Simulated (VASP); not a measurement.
# NbI at 2 levels of theory: results, times and hardware

The system is a crystal of composition NbI. A run at the HSE06 level (4 atoms, 3×3×3 k mesh) finished in 19 min in VASP, with 1 MPI rank on an Intel Xeon.

Cell: 4 atoms, space group Cmcm, edges of 4.282, 6.421 and 4.910 Å, angles of 90°, 90° and 70.5°, 31.82 Å³ per atom. Single points with forces and stress, computed with VASP 6.6.1. Settings: no spin polarisation.
- PBE (plane waves to 500 eV with PAW (I, Nb_sv); 5×5×4 mesh): 62 s with 1 MPI rank on an AMD EPYC (Zen 5); no gap, pressure −12.8 GPa, largest force 0.963 eV/Å
- HSE06 (plane waves to 400 eV with PAW (I, Nb_sv); 3×3×3 mesh): 19 min with 1 MPI rank on an Intel Xeon; no gap, pressure −14.5 GPa, largest force 1.293 eV/Å

No cost ratio is given, since the runs differ in hardware and settings. The forces show that the atoms are well away from equilibrium. The time of HSE06 includes a first step with PBE, which took 13 s.

Each step of the HSE06 run was launched with `mpirun -np 1 vasp_std > vasp.out`.

Times are wall-clock times, each measured once on a shared host, where other jobs can slow it. The 3×3×3 mesh is coarse, and a denser one would cost more. Results belong to these settings; their convergence is not shown here.
